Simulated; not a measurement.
# What PBE and PBE0 cost for C5H13B

C5H13B has 19 atoms, and is taken here with a charge of −1 and with spin multiplicity 2. A run at the PBE0-D4/def2-TZVPD level (339 basis functions) needed 52 s, on 4 threads of an Arm Neoverse V1. Every run below took under a minute.

Neighbour distances: C–C 1.54 Å, B–C 1.58 to 1.59 Å, C–H 1.11 to 1.12 Å. Single points, computed with an electronic-structure code. Settings: def2-TZVPD (339 functions); unrestricted; no search from other starts. Hardware for each run: 4 threads of an Arm Neoverse V1.

| Method | Energy (hartree) | Wall time | Notes |
| --- | --- | --- | --- |
| PBE-D4 | −222.95443 | 42 s | started from an earlier run |
| PBE0-D4 | −222.99644 | 52 s |  |

No cost ratio is given, since the runs differ in settings. The highest filled level lies above zero in at least one run, where the extra charge is then held only by the finite basis.

The PBE0-D4 run was launched with `dft run in.yaml --threads 4 --pin off --events-out ev --progress --plain --max-ram 4787MiB`.

Times are wall-clock times, each measured once on a host shared with other jobs, which makes it rough. The times of the program are those of a development build of December 2026. Results belong to these settings; their convergence is not shown here.
